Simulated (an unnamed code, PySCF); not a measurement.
# C4H6O: results and run times by method

C4H6O has 11 atoms, and is taken here with a charge of +1 and with spin multiplicity 2. A run at the CCSD(T)/def2-SVP level (100 basis functions) needed 4.3 min in the unnamed code, on 1 thread of an Arm Neoverse V1.

Neighbour distances: C–O 1.21 Å, C–C 1.33 to 1.48 Å, C–H 1.09 to 1.11 Å. Single points, computed with the unnamed code. Settings: def2-SVP (100 functions); unrestricted. Hardware for each run: 1 thread of an Arm Neoverse V1.

| Method | Energy (hartree) | Correlation energy (hartree) | Wall time | Notes |
| --- | --- | --- | --- | --- |
| PBE | −230.43035 | – | 35 s |  |
| revPBE | −230.65780 | – | 36 s |  |
| r²SCAN | −230.57899 | – | 37 s |  |
| HF | −229.32573 | – | 12 s |  |
| B3LYP | −230.71535 | – | 30 s |  |
| PBE0 | −230.44229 | – | 28 s |  |
| ωB97M-V | −230.59982 | – | 3.3 min |  |
| B2PLYP | −230.46446 | – | 26 s | 5 frozen orbitals |
| MP2 | −229.98133 | −0.65561 | 12 s | 5 frozen orbitals |
| RPA@PBE | −230.38305 | −1.13257 | 68 s | 5 frozen orbitals |
| CCSD(T) | −230.06649 | −0.74076 | 4.3 min | 5 frozen orbitals |

No ratio to PBE is drawn for the higher levels, because of different settings or searches for a lower state. MP2 gives 89 % of the correlation energy of CCSD(T).

Another geometry was used too. Neighbour distances: C–O 1.21 Å, C–C 1.33 to 1.49 Å, C–H 1.08 to 1.11 Å. Single points, computed with PySCF 2.14.0. Settings: def2-SVP (100 functions); unrestricted. Each run used 1 thread of an Arm Neoverse V1.

| Method | Energy (hartree) | Notes |
| --- | --- | --- |
| PBE | −230.42667 |  |
| r²SCAN | −230.57546 |  |
| B3LYP | −230.71194 |  |
| B2PLYP | −230.43852 | 5 frozen orbitals |

Neighbour distances at the start: C–O 1.22 Å, C–C 1.39 to 1.48 Å, C–H 1.10 to 1.12 Å. Geometry optimisations, run with the unnamed code. Settings: unrestricted.

| Method | Basis | Energy (hartree) | Wall time | Hardware |
| --- | --- | --- | --- | --- |
| PBE-D4 | def2-SVP (100 functions) | −230.44072 | 9.7 s | 4 threads, Arm Neoverse V1 |
| r²SCAN-D4 | def2-TZVPP (239 functions) | −230.84797 | 52 s | 4 threads, Intel Xeon 6975P-C (Granite Rapids) |
| B3LYP-D4 | def2-TZVPP (239 functions) | −230.99130 | 43 s | 4 threads, Intel Xeon 6975P-C (Granite Rapids) |

No ratio to PBE-D4/def2-SVP is drawn for r²SCAN-D4/def2-TZVPP or B3LYP-D4/def2-TZVPP, since the runs differ in hardware and settings.

The CCSD(T)/def2-SVP run was launched with `dft run input.yaml --threads 1 --pin off --max-ram 3480MiB --events-out events.jsonl --progress --plain --runs-dir runs`.

Times are wall-clock times, each measured once on a host shared with other jobs, which makes it rough. The unnamed code was a development build of December 2026, and later builds may differ in speed. Unless noted, its times include a search for a lower state from other starts. The results hold for the settings shown, and need not be converged.
